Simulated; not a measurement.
# C4H3ClO2Se at 2 levels of theory: results, times and hardware

C4H3ClO2Se (SMILES Clc1cocc[se]o1) has 11 atoms, and is taken here as neutral and with spin multiplicity 1. A run at the r²SCAN-D4/def2-SVP level (149 basis functions) finished in 2.6 s, on 4 threads of an Arm Neoverse V1.

Neighbour distances include: Se–O 1.88 Å, C–Se 1.88 Å, C–Cl 1.74 Å, C–O 1.31 to 1.35 Å. Single points, run with an electronic-structure code. Each one ran with 4 threads of an Arm Neoverse V1.
- r²SCAN-D4 (def2-SVP, 149 functions; no search from other starts): 2.6 s; energy −3165.48067 hartree
- HF (STO-3G, 60 functions): 0.34 s; energy −3127.08376 hartree

No ratio is drawn from the two times, since the runs differ in settings.

The r²SCAN-D4/def2-SVP run was launched with `dft run input.yaml --threads 4 --pin off --max-ram 7830MiB --events-out events.jsonl --progress --plain --runs-dir runs`.

Each time is the wall time of a single run on a shared host, where other jobs can slow it. The program was a development build of December 2026, and later builds may differ in speed. Unless noted, its times include a search for a lower state from other starts. Results belong to these settings; their convergence is not shown here.
